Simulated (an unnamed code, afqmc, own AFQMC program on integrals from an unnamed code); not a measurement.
# HfH2SeOF2 at 14 levels of theory: results, times and hardware

HfH2SeOF2 (SMILES [OH][Hf]([F])([F])[SeH]) has 7 atoms, and is taken here as neutral and with spin multiplicity 1.

Neighbour distances include: Hf–Se 2.59 Å, Hf–F 1.90 Å, Hf–O 1.90 Å, Se–H 1.47 Å. Single points, computed with the unnamed code. Settings: core potential. Each run used 4 threads of an Arm Neoverse V1.

| Method | Basis | Energy (hartree) | Correlation energy (hartree) | HOMO–LUMO gap (eV) | Dipole (D) | Wall time | Notes |
| --- | --- | --- | --- | --- | --- | --- | --- |
| LDA | def2-TZVPP (225 functions) | −2720.77498 | – | 4.25 | – | 1.5 s |  |
| revPBE-D4 | def2-TZVPP (225 functions) | −2725.88329 | – | 4.36 | – | 2.4 s |  |
| B97M-V | def2-TZVPP (225 functions) | −2725.58942 | – | 4.80 | – | 12 s |  |
| r²SCAN-D4 | def2-TZVPP (225 functions) | −2726.01653 | – | 4.83 | 3.17 | 6.0 s | also forces |
| HSE06-D4 | def2-TZVPP (225 functions) | −2725.54119 | – | 5.53 | – | 4.2 s |  |
| PBE0-D4 | def2-TZVPP (225 functions) | −2725.55091 | – | 6.30 | – | 3.8 s |  |
| r²SCAN0-D4 | def2-TZVPP (225 functions) | −2725.92154 | – | 6.63 | – | 6.5 s |  |
| PBE-QIDH | def2-TZVPP (225 functions) | −2725.11899 | – | – | – | 6.5 s | 12 frozen orbitals |
| MP2 | def2-QZVPP (401 functions) | −2724.48122 | −1.75708 | – | – | 18 s | 12 frozen orbitals |
| RPA@PBE | def2-TZVPP (225 functions) | −2724.55866 | −1.98523 | – | – | 7.0 s | 12 frozen orbitals |
| CCSD(T) | def2-TZVPP (225 functions) | −2724.04628 | −1.38310 | – | – | 5.4 min | 12 frozen orbitals |

With matching settings and hardware, PBE-QIDH/def2-TZVPP took about 4.3 times as long as LDA/def2-TZVPP, RPA@PBE/def2-TZVPP about 4.7 times and CCSD(T)/def2-TZVPP about 210 times. No ratio to LDA/def2-TZVPP is drawn for r²SCAN-D4/def2-TZVPP or MP2/def2-QZVPP, since the runs differ in settings.

Another geometry was used too. Neighbour distances include: Hf–Se 2.59 Å, Hf–F 1.91 Å, Hf–O 1.90 Å, Se–H 1.48 Å. Single point, run with afqmc (an in-house AFQMC program). Settings: def2-TZVP (193 functions); 32 correlated electrons; integrals made beforehand. AFQMC/CISD (phaseless, with the CISD trial state; statistical error 0.41 millihartree) result: energy −2723.70837 hartree.

The geometry is the same as just above. Single points, run with the unnamed code. Settings: core potential.

| Method | Basis | Energy (hartree) | Correlation energy (hartree) | Wall time | Hardware | Notes |
| --- | --- | --- | --- | --- | --- | --- |
| PBE | def2-TZVP (193 functions) | −2725.50250 | – | 4.8 s | 2 threads, AMD EPYC 7R13 (Zen 3) | unrestricted |
| HF | def2-TZVP (193 functions) | −2722.65377 | – | 2.8 s | 1 × NVIDIA H100 + 2 threads, AMD EPYC 7R13 (Zen 3) | unrestricted |
| CCSD(T) | def2-TZVPP (225 functions) | −2723.72983 | −1.06683 | 5.5 s | 1 × NVIDIA H100 + 2 threads, AMD EPYC 7R13 (Zen 3) | 21 frozen orbitals |

No ratio to PBE/def2-TZVP is drawn for CCSD(T)/def2-TZVPP, since the runs differ in hardware and settings.

The AFQMC/CISD/def2-TZVP run was launched with `afqmc ham --method phaseless --trial cisd --walkers 400 --populations 10 --least-time 60 --time-step 0.005 --steps-per-block 50 --equilibration-blocks 40 --max-blocks 4000 --target-error 0.00034 --factor-cut 1e-05 --seed 1002 --release-times 0.24,0.48,0.8,1.2 --release-step 0.04 --release-every 5 --taylor-order 6`.

Times are wall-clock times, each measured once on a host shared with other jobs, which makes it rough. Other jobs may have used the GPU too. The unnamed code was a development build of December 2026, and later builds may differ in speed. Unless noted, its times include a search for a lower state from other starts. The results hold for the settings shown, and need not be converged.
